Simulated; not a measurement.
# The cost of calculations on C3H7B

C3H7B (SMILES BC(=C)C) has 11 atoms, and is taken here as neutral and with spin multiplicity 3, which need not be its ground state. A run at the BHLYP-D3(BJ)/aug-cc-pVTZ level (345 basis functions) finished in 21 s, on 2 threads of an Arm Neoverse V2. Every run below took under a minute.

Neighbour distances: C–C 1.34 to 1.50 Å, B–C 1.54 Å, C–H 1.08 to 1.09 Å, B–H 1.20 Å. Single points with forces, computed with an electronic-structure code. Each run used 2 threads of an Arm Neoverse V2.

| Method | Basis | Energy (hartree) | Dipole (D) | Wall time | Notes |
| --- | --- | --- | --- | --- | --- |
| PBE | cc-pVTZ-DK (218 functions) | −143.09325 | 3.13 | 7.0 s | unrestricted; density fitting |
| BHLYP-D3(BJ) | aug-cc-pVTZ (345 functions) | −143.18273 | 2.65 | 21 s | restricted open-shell |

No ratio is drawn from the two times, since the runs differ in settings.

The BHLYP-D3(BJ)/aug-cc-pVTZ run was launched with `dft run in.yaml --threads 2 --pin off --events-out ev --progress --plain --max-ram 4352MiB`.

Times are wall-clock times, each measured once on a host shared with other jobs, which makes it rough. The program was a development build of December 2026, and later builds may differ in speed. Unless noted, its times include a search for a lower state from other starts. The results hold for the settings shown, and need not be converged.
